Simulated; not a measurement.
# Timings for Ti3Si7: PBE, MP2 and more

Ti3Si7 has 10 atoms, and is taken here with a charge of −1 and with spin multiplicity 4, which need not be its ground state. A run at the MP2/def2-SVPD level (270 basis functions) took 3.7 min, on 4 threads of an Arm Neoverse V2, building on an earlier run. Every run below took under five minutes.

Neighbour distances: Ti–Ti 2.49 to 2.93 Å, Ti–Si 2.45 to 2.85 Å, Si–Si 2.37 to 2.54 Å. Single points, computed with an electronic-structure code. Settings: unrestricted; no search from other starts. Each one ran with 4 threads of an Arm Neoverse V2.

| Method | Basis | Energy (hartree) | Correlation energy (hartree) | Wall time | Notes |
| --- | --- | --- | --- | --- | --- |
| PBE-D4 | def2-SVP (219 functions) | −4572.39290 | – | 27 s | started from an earlier run |
| r²SCAN-D4 | def2-SVP (219 functions) | −4573.76058 | – | 79 s | started from an earlier run |
| HF | 6-31G (172 functions) | −4567.10639 | – | 67 s |  |
| BHLYP-D4 | def2-SVP (219 functions) | −4573.74523 | – | 2.3 min | started from an earlier run |
| PBE0-D4 | def2-SVP (219 functions) | −4572.54157 | – | 68 s | started from an earlier run |
| r²SCANh-D4 | def2-SVP (219 functions) | −4573.68643 | – | 1.9 min | started from an earlier run |
| MP2 | def2-SVPD (270 functions) | −4568.17973 | −1.49651 | 3.7 min | 50 frozen orbitals; started from an earlier run |

No ratio to PBE-D4/def2-SVP is drawn for the higher levels, because of different settings or a start from an earlier run. ⟨S²⟩ of the unrestricted determinant reaches 6.73, against 3.75 for a pure spin state.

The MP2/def2-SVPD run was launched with `dft run in.yaml --threads 4 --pin off --events-out ev --progress --plain --max-ram 6963MiB`.

Times are wall-clock times, each measured once on a shared host, where other jobs can slow it. The times of the program are those of a development build of December 2026. The results hold for the settings shown, and need not be converged.
